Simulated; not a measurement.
# NaBNH at 6 levels of theory: results, times and hardware

NaBNH (SMILES N=[B][Na]) has 4 atoms, and is taken here as neutral and with spin multiplicity 1. A run at the CCSD(T)/def2-TZVPP level (108 basis functions) finished in 5.0 s, on 2 threads of an Arm Neoverse V2. Every run below took under ten seconds.

Neighbour distances: Na–B 2.39 Å, B–N 1.25 Å, N–H 0.99 Å. Single points, computed with an electronic-structure code. Settings: def2-TZVPP (108 functions). Hardware for each run: 2 threads of an Arm Neoverse V2.
- PBE-D4: 0.85 s; energy −242.29688 hartree
- r²SCAN-D4: 1.8 s; energy −242.43624 hartree
- B3LYP-D4: 1.2 s; energy −242.54048 hartree
- PBE0-D4: 1.1 s; energy −242.31328 hartree, HOMO–LUMO gap 4.44 eV
- ωB97M-V: 3.6 s; energy −242.47571 hartree
- CCSD(T) (3 frozen orbitals): 5.0 s; energy −242.09183 hartree, correlation energy −0.50449 hartree

On like hardware and at like settings, ωB97M-V took about 2.0 times as long as r²SCAN-D4, and CCSD(T) about 2.8 times.

The CCSD(T) run was launched with `dft run in.yaml --threads 2 --pin off --events-out ev --progress --plain --max-ram 4352MiB`.

Times are wall-clock times, each measured once on a shared host, where other jobs can slow it. The times of the program are those of a development build of December 2026. Unless noted, its times include a search for a lower state from other starts. The results hold for the settings shown, and need not be converged.
